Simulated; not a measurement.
# The cost of calculations on C4Sc

C4Sc has 5 atoms, and is taken here with a charge of +1 and with spin multiplicity 3, which need not be its ground state. A run at the PBE0-D4/def2-TZVP level (169 basis functions) finished in 6.5 s, on 4 threads of an Intel Xeon 6975P-C (Granite Rapids). Every run below took under ten seconds.

Neighbour distances: Sc–C 2.17 to 2.25 Å, C–C 1.27 to 1.38 Å. Single points, computed with an electronic-structure code. Settings: def2-TZVP (169 functions); unrestricted; no search from other starts. Each one ran with 4 threads of an Intel Xeon 6975P-C (Granite Rapids).

| Method | Energy (hartree) | Wall time | Notes |
| --- | --- | --- | --- |
| PBE-D4 | −912.26149 | 2.0 s | started from an earlier run |
| r²SCAN-D4 | −912.55057 | 3.3 s | started from an earlier run |
| PBE0-D4 | −912.28485 | 6.5 s |  |

No ratio to PBE-D4 is drawn for r²SCAN-D4 or PBE0-D4, because of different settings or a start from an earlier run.

The PBE0-D4 run was launched with `dft run in.yaml --threads 4 --pin off --events-out ev --progress --plain --max-ram 8704MiB`.

Times are wall-clock times, each measured once on a shared host, where other jobs can slow it. The program was a development build of December 2026, and later builds may differ in speed. The results hold for the settings shown, and need not be converged.
